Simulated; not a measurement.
# Timings for C4H11InO: PBE, CCSD(T) and more

C4H11InO has 17 atoms, and is taken here as neutral and with spin multiplicity 1. A run at the CCSD(T)/def2-TZVPP level took 5.6 min, on 8 threads of an Intel Xeon 6975P-C (Granite Rapids). Every run below took under ten minutes.

Neighbour distances include: In–O 2.02 Å, In–C 2.16 to 2.17 Å, C–C 1.52 Å, O–H 0.96 Å. Single points, computed with an electronic-structure code. Settings: def2-TZVPP; core potential. Each one ran with 8 threads of an Intel Xeon 6975P-C (Granite Rapids).

| Method | Energy (hartree) | Dipole (D) | Wall time | Notes |
| --- | --- | --- | --- | --- |
| PBE-D4 | −424.21163 | 2.31 | 2.2 s | also forces |
| r²SCAN-D4 | −424.44261 | 2.41 | 2.9 s | also forces |
| B3LYP-D4 | −424.60607 | 2.50 | 3.1 s | also forces |
| PBE0-D4 | −424.23618 | 2.51 | 3.6 s | also forces |
| ωB97M-V | −424.33047 | 2.53 | 6.8 s | also forces |
| PBE-QIDH | −423.99275 | – | 4.4 s |  |
| MP2 | −423.29201 | – | 3.3 s |  |
| CCSD(T) | −423.38230 | – | 5.6 min |  |

At the same numerical settings on the same kind of machine, r²SCAN-D4 took about 1.3 times as long as PBE-D4, and ωB97M-V about 3.1 times. No ratio to PBE-D4 is drawn for PBE-QIDH, MP2 or CCSD(T), since the runs differ in settings.

The CCSD(T) run was launched with `dft run input.yaml --threads 8 --pin off --max-ram 18432MiB --backend cpu --events-out ev --progress --plain --runs-dir out`.

Times are wall-clock times, each measured once on a shared host, where other jobs can slow it. The times of the program are those of a development build of December 2026. Unless noted, its times include a search for a lower state from other starts. Results belong to these settings; their convergence is not shown here.
